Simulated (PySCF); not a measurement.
# The cost of calculations on C2H2O2Se

C2H2O2Se (SMILES C#C.O=[Se]=O) has 7 atoms, and is taken here as neutral and with spin multiplicity 1. An NMR calculation at the PBE0/pcSseg-2 level (235 basis functions) needed 42 s in PySCF, on 1 thread of an Arm Neoverse V1. Every run below took under a minute.

Neighbour distances: Se–O 1.61 Å, C–C 1.21 Å, C–H 1.08 Å. No bond of normal length joins SeO2 and C2H2, which come within 3.13 Å. TDDFT calculation with polarisability, computed with PySCF 2.14.0 (with in-house routines). Settings: def2-SVPD (143 functions); density fitting. CAM-B3LYP (6 singlets and 2 triplets) took 22 s on 1 thread of an Arm Neoverse V1. Result: lowest singlet excitation 3.27 eV, HOMO–LUMO gap 7.45 eV.

The geometry is the same as above. NMR calculation with field gradients, run with PySCF 2.14.0 (with in-house routines). Settings: pcSseg-2 (235 functions); density fitting. PBE0 took 42 s on 1 thread of an Arm Neoverse V1. Result: mean C shielding 93.5 ppm, mean H shielding 29.29 ppm, HOMO–LUMO gap 5.01 eV.

Times are wall-clock times, each measured once on a shared host, where other jobs can slow it. The results hold for the settings shown, and need not be converged.
